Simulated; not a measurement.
# CBrCuO: results and run times by method

CBrCuO has 4 atoms, and is taken here with a charge of −1 and with spin multiplicity 2. A run at the PBE0-D4/def2-TZVPD level (182 basis functions) finished in 47 s, on 4 threads of an Arm Neoverse V2, building on an earlier run. Every run below took under five minutes.

Neighbour distances: Cu–Br 2.21 Å, Cu–C 1.82 Å, C–O 1.13 Å. Single points, computed with an electronic-structure code. Settings: def2-TZVPD (182 functions); unrestricted; no search from other starts; started from an earlier run. Each run used 4 threads of an Arm Neoverse V2.
- PBE-D4: 25 s; energy −4327.42247 hartree
- r²SCAN-D4: 94 s; energy −4328.08722 hartree
- PBE0-D4: 47 s; energy −4327.49613 hartree

No ratio to PBE-D4 is drawn for r²SCAN-D4 or PBE0-D4, because of a start from an earlier run. The highest filled level lies above zero in at least one run, where the extra charge is then held only by the finite basis.

The PBE0-D4 run was launched with `dft run in.yaml --threads 4 --pin off --events-out ev --progress --plain --max-ram 3916MiB`.

Each time is the wall time of a single run on a host shared with other jobs, which makes it rough. The times of the program are those of a development build of December 2026. Results belong to these settings; their convergence is not shown here.
